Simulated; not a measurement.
# Timings for CH4F3InO: LDA, CCSD(T) and more

CH4F3InO (SMILES C[OH+][In-]([F])([F])[F]) has 10 atoms, and is taken here as neutral and with spin multiplicity 1. A run at the CCSD(T)/def2-TZVPP level (261 basis functions) needed 11 min, on 4 threads of an Arm Neoverse V1.

Neighbour distances include: In–F 1.93 to 1.95 Å, In–O 2.23 Å, C–O 1.44 Å, O–H 0.97 Å. Single points, computed with an electronic-structure code. Settings: core potential. Hardware for each run: 4 threads of an Arm Neoverse V1.

| Method | Basis | Energy (hartree) | Correlation energy (hartree) | HOMO–LUMO gap (eV) | Dipole (D) | Wall time | Notes |
| --- | --- | --- | --- | --- | --- | --- | --- |
| LDA | def2-TZVPP (261 functions) | −602.54576 | – | 5.12 | – | 1.6 s |  |
| BLYP-D4 | def2-TZVPP (261 functions) | −605.60605 | – | 5.20 | – | 2.8 s |  |
| B97M-V | def2-TZVPP (261 functions) | −605.56024 | – | 5.95 | – | 15 s |  |
| r²SCAN-D4 | def2-TZVPP (261 functions) | −605.58111 | – | 5.98 | 5.00 | 6.5 s | also forces |
| CAM-B3LYP-D4 | def2-TZVPP (261 functions) | −605.56742 | – | 10.60 | – | 4.9 s |  |
| HSE06-D4 | def2-TZVPP (261 functions) | −605.25641 | – | 7.35 | – | 4.7 s |  |
| PBE0-D4 | def2-TZVPP (261 functions) | −605.27602 | – | 8.14 | – | 4.3 s |  |
| B2PLYP | def2-TZVPP (261 functions) | −605.23781 | – | – | – | 8.5 s | 9 frozen orbitals |
| MP2 | def2-QZVPP (487 functions) | −604.65597 | −1.75756 | – | – | 30 s | 9 frozen orbitals |
| RPA@PBE | def2-TZVPP (261 functions) | −604.96800 | −2.18939 | – | – | 10 s | 9 frozen orbitals |
| CCSD(T) | def2-TZVPP (261 functions) | −604.38723 | −1.51159 | – | – | 11 min | 9 frozen orbitals |

On like hardware and at like settings, B2PLYP/def2-TZVPP took about 5.3 times as long as LDA/def2-TZVPP, RPA@PBE/def2-TZVPP about 6.3 times and CCSD(T)/def2-TZVPP about 400 times. No ratio to LDA/def2-TZVPP is drawn for r²SCAN-D4/def2-TZVPP or MP2/def2-QZVPP, since the runs differ in settings.

The CCSD(T)/def2-TZVPP run was launched with `dft run in.yaml --threads 4 --pin off --events-out ev --progress --plain --max-ram 11315MiB`.

Times are wall-clock times, each measured once on a shared host, where other jobs can slow it. The times of the program are those of a development build of December 2026. Unless noted, its times include a search for a lower state from other starts. The results hold for the settings shown, and need not be converged.
